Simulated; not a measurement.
# Timings for CH6BFSeSi: PBE, CCSD(T) and more

CH6BFSeSi has 11 atoms, and is taken here as neutral and with spin multiplicity 1. A run at the CCSD(T)/def2-TZVPP level (267 basis functions) needed 6.4 min, on 4 threads of an Arm Neoverse V1. Every run below took under ten minutes.

Neighbour distances include: Si–Se 2.30 Å, C–Se 2.06 Å, B–Se 2.24 Å, C–F 1.35 Å. Single points, run with an electronic-structure code. Hardware for each run: 4 threads of an Arm Neoverse V1.

| Method | Basis | Energy (hartree) | Correlation energy (hartree) | HOMO–LUMO gap (eV) | Dipole (D) | Wall time | Notes |
| --- | --- | --- | --- | --- | --- | --- | --- |
| PBE-D4 | def2-TZVPP (267 functions) | −2856.82716 | – | 4.89 | 1.47 | 3.6 s | also forces |
| r²SCAN-D4 | def2-TZVPP (267 functions) | −2857.40600 | – | 5.36 | 1.37 | 7.0 s | also forces |
| PBE0-D4 | def2-TZVPP (267 functions) | −2856.94437 | – | 6.92 | – | 4.9 s |  |
| ωB97M-V | def2-TZVPP (267 functions) | −2857.29965 | – | 10.91 | 1.36 | 18 s | also forces |
| ωB97X-V | def2-TZVPP (267 functions) | −2857.20656 | – | 11.25 | – | 12 s |  |
| B2PLYP | def2-TZVPP (267 functions) | −2856.90263 | – | – | – | 8.5 s | 17 frozen orbitals |
| MP2 | def2-QZVPP (510 functions) | −2855.67286 | −1.28605 | – | – | 40 s | 17 frozen orbitals |
| CCSD(T) | def2-TZVPP (267 functions) | −2855.33384 | −1.01045 | – | – | 6.4 min | 17 frozen orbitals |

On like hardware and at like settings, r²SCAN-D4/def2-TZVPP took about 1.9 times as long as PBE-D4/def2-TZVPP, and ωB97M-V/def2-TZVPP about 5.0 times. No ratio to PBE-D4/def2-TZVPP is drawn for the other higher levels, since the runs differ in settings.

The CCSD(T)/def2-TZVPP run was launched with `dft run in.yaml --threads 4 --pin off --events-out ev --progress --plain --max-ram 10444MiB`.

Times are wall-clock times, each measured once on a host shared with other jobs, which makes it rough. The program was a development build of December 2026, and later builds may differ in speed. Unless noted, its times include a search for a lower state from other starts. Results belong to these settings; their convergence is not shown here.
